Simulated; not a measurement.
# The cost of calculations on SiNH4OBrF

SiNH4OBrF (SMILES N[Si]([OH2+])(F)Br) has 9 atoms, and is taken here with a charge of +1 and with spin multiplicity 1. A run at the CCSD(T)/def2-SVP level (112 basis functions) needed 28 s, on 2 threads of an Intel Xeon Platinum 8259CL (Cascade Lake). Every run below took under a minute.

Neighbour distances include: Si–Br 2.15 Å, Si–F 1.60 Å, Si–O 1.86 Å, Si–N 1.66 Å. Single points, run with an electronic-structure code. Each run used 2 threads of an Intel Xeon Platinum 8259CL (Cascade Lake).
- PBE0 (def2-TZVPD, 253 functions; also forces): 21 s; energy −3095.24070 hartree, HOMO–LUMO gap 7.79 eV
- MP2 (def2-TZVPP, 239 functions; 17 frozen orbitals): 14 s; energy −3093.57295 hartree, correlation energy −1.08934 hartree
- CCSD(T) (def2-SVP, 112 functions; 17 frozen orbitals): 28 s; energy −3092.66630 hartree, correlation energy −0.90656 hartree

No ratio to PBE0/def2-TZVPD is drawn for MP2/def2-TZVPP or CCSD(T)/def2-SVP, since the runs differ in settings.

Another geometry was used too. Neighbour distances include: Si–Br 2.15 Å, Si–F 1.58 Å, Si–O 1.87 Å, Si–N 1.67 Å. Single point, computed with an electronic-structure code. Settings: def2-SVP (112 functions); no search from other starts. r²SCAN-D4 took 2.4 s on 2 threads of an Intel Xeon Platinum 8259CL (Cascade Lake). Result: energy −3095.04482 hartree.

The CCSD(T)/def2-SVP run was launched with `dft run input.yaml --threads 2 --pin off --max-ram 4350MiB --events-out events.jsonl --progress --plain --runs-dir runs`.

Times are wall-clock times, each measured once on a host shared with other jobs, which makes it rough. The program was a development build of December 2026, and later builds may differ in speed. Unless noted, its times include a search for a lower state from other starts. Results belong to these settings; their convergence is not shown here.
